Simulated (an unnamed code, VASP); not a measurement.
# Cd4In4P4S4: PBEsol and HSE06

The system is an interface cell of composition Cd4In4P4S4. A run at the HSE06 level (16 atoms, 4×3×1 k mesh) finished in 15 s in the unnamed code, on one NVIDIA GB300 GPU and 8 threads of an Arm Neoverse V2.

Cell: 16 atoms, edges of 4.119, 5.824 and 16.610 Å, angles of 90°. Single point with forces, populations and analysis of states, run with the unnamed code. Settings: plane waves to 420 eV with PAW; a 4×3×1 k mesh; no spin polarisation. HSE06 took 15 s on one NVIDIA GB300 GPU and 8 threads of an Arm Neoverse V2. Result: gap 1.43 eV, largest force 0.146 eV/Å.

The cell is the same as above. Single point with forces, stress and fields on a grid, computed with VASP 6.6.1. Settings: plane waves to 400 eV with PAW (Cd, In_d, P, S); a 6×4×2 k mesh; no spin polarisation. PBEsol result: gap 0.50 eV, largest force 0.029 eV/Å.

The HSE06 run was launched with `dft run in.yaml --threads 8 --pin off --max-ram 118750MiB --runs-dir r --events-out ev --progress --plain --backend cuda --devices 0,`.

Each time is the wall time of a single run on a shared host, where other jobs can slow it. Other jobs may have used the GPU too. The unnamed code was a development build of December 2026, and later builds may differ in speed. Gaps lie between the cell's highest filled and lowest empty level on the k mesh. Results belong to these settings; their convergence is not shown here.
